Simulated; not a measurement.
# CH3BBrFO at 8 levels of theory: results, times and hardware

CH3BBrFO (SMILES OCB(F)Br) has 8 atoms, and is taken here as neutral and with spin multiplicity 1. A run at the CCSD(T)/def2-TZVPP level (214 basis functions) needed 2.2 min, on 4 threads of an Arm Neoverse V2. Every run below took under five minutes.

Neighbour distances include: B–Br 1.92 Å, C–O 1.40 Å, B–F 1.31 Å, B–C 1.56 Å. Single points, run with an electronic-structure code. Each run used 4 threads of an Arm Neoverse V2.

| Method | Basis | Energy (hartree) | Correlation energy (hartree) | HOMO–LUMO gap (eV) | Dipole (D) | Wall time | Notes |
| --- | --- | --- | --- | --- | --- | --- | --- |
| PBE-D4 | def2-TZVPP (214 functions) | −2813.52846 | – | 4.55 | 0.59 | 1.9 s | also forces |
| r²SCAN-D4 | def2-TZVPP (214 functions) | −2814.04609 | – | 5.28 | 0.58 | 4.1 s | also forces |
| B3LYP-D4 | def2-TZVPP (214 functions) | −2814.21974 | – | 6.76 | 0.61 | 3.4 s | also forces |
| PBE0-D4 | def2-TZVPP (214 functions) | −2813.62700 | – | 7.25 | – | 2.4 s |  |
| ωB97X-V | def2-TZVPP (214 functions) | −2813.86494 | – | 12.06 | – | 6.5 s |  |
| B2PLYP | def2-TZVPP (214 functions) | −2813.63251 | – | – | – | 4.2 s | 13 frozen orbitals |
| MP2 | def2-QZVPP (407 functions) | −2812.67933 | −1.40793 | – | – | 16 s | 13 frozen orbitals |
| CCSD(T) | def2-TZVPP (214 functions) | −2812.29708 | −1.08580 | – | – | 2.2 min | 13 frozen orbitals |

At the same numerical settings on the same kind of machine, r²SCAN-D4/def2-TZVPP took about 2.1 times as long as PBE-D4/def2-TZVPP, and B3LYP-D4/def2-TZVPP about 1.7 times. No ratio to PBE-D4/def2-TZVPP is drawn for the other higher levels, since the runs differ in settings.

The CCSD(T)/def2-TZVPP run was launched with `dft run in.yaml --threads 4 --pin off --events-out ev --progress --plain --max-ram 10444MiB`.

Times are wall-clock times, each measured once on a host shared with other jobs, which makes it rough. The program was a development build of December 2026, and later builds may differ in speed. Unless noted, its times include a search for a lower state from other starts. The results hold for the settings shown, and need not be converged.
